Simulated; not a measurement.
# How long does r²SCAN take for C5H6BrN?

C5H6BrN (SMILES Cn1cccc1Br) has 13 atoms, and is taken here as neutral and with spin multiplicity 1. A run at the r²SCAN-D4/def2-SVP level (146 basis functions) finished in 1.6 s, on 2 threads of an Intel Xeon 6975P-C (Granite Rapids).

Neighbour distances: C–Br 1.88 Å, C–N 1.36 to 1.44 Å, C–C 1.37 to 1.41 Å, C–H 1.07 to 1.09 Å. Single points, computed with an electronic-structure code. Each one ran with 2 threads of an Intel Xeon 6975P-C (Granite Rapids).
- r²SCAN-D4 (def2-SVP, 146 functions; no search from other starts): 1.6 s; energy −2822.38933 hartree, HOMO–LUMO gap 4.91 eV
- HF (STO-3G, 54 functions): 0.26 s; energy −2788.89999 hartree

No ratio is drawn from the two times, since the runs differ in settings.

The r²SCAN-D4/def2-SVP run was launched with `dft run input.yaml --threads 2 --pin off --max-ram 5220MiB --events-out events.jsonl --progress --plain --runs-dir runs`.

Times are wall-clock times, each measured once on a shared host, where other jobs can slow it. The times of the program are those of a development build of December 2026. Unless noted, its times include a search for a lower state from other starts. The results hold for the settings shown, and need not be converged.
